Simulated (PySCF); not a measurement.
# C6H9NO: results and run times by method

C6H9NO (SMILES CN(C)c1ccoc1) has 17 atoms, and is taken here as neutral and with spin multiplicity 1. An NMR calculation at the PBE0/pcSseg-1 level (181 basis functions) needed 26 s in PySCF, on 1 thread of an Intel Xeon Platinum 8488C (Sapphire Rapids). Every run below took under a minute.

Neighbour distances: C–O 1.34 to 1.36 Å, C–N 1.39 to 1.45 Å, C–C 1.36 to 1.43 Å, C–H 1.07 to 1.10 Å. NMR calculations with field gradients, computed with PySCF 2.14.0 (with in-house routines). Settings: density fitting. Hardware for each run: 1 thread of an Intel Xeon Platinum 8488C (Sapphire Rapids).
- OLYP (pcSseg-0, 90 functions; continuum solvent, methanol; also a triplet excitation): 11 s; mean C shielding 88.1 ppm, mean H shielding 29.00 ppm, HOMO–LUMO gap 4.10 eV
- PBE0 (pcSseg-1, 181 functions): 26 s; mean C shielding 84.5 ppm, mean H shielding 27.61 ppm, HOMO–LUMO gap 6.09 eV

No cost ratio is given, since the runs differ in settings.

Times are wall-clock times, each measured once on a shared host, where other jobs can slow it. The results hold for the settings shown, and need not be converged.
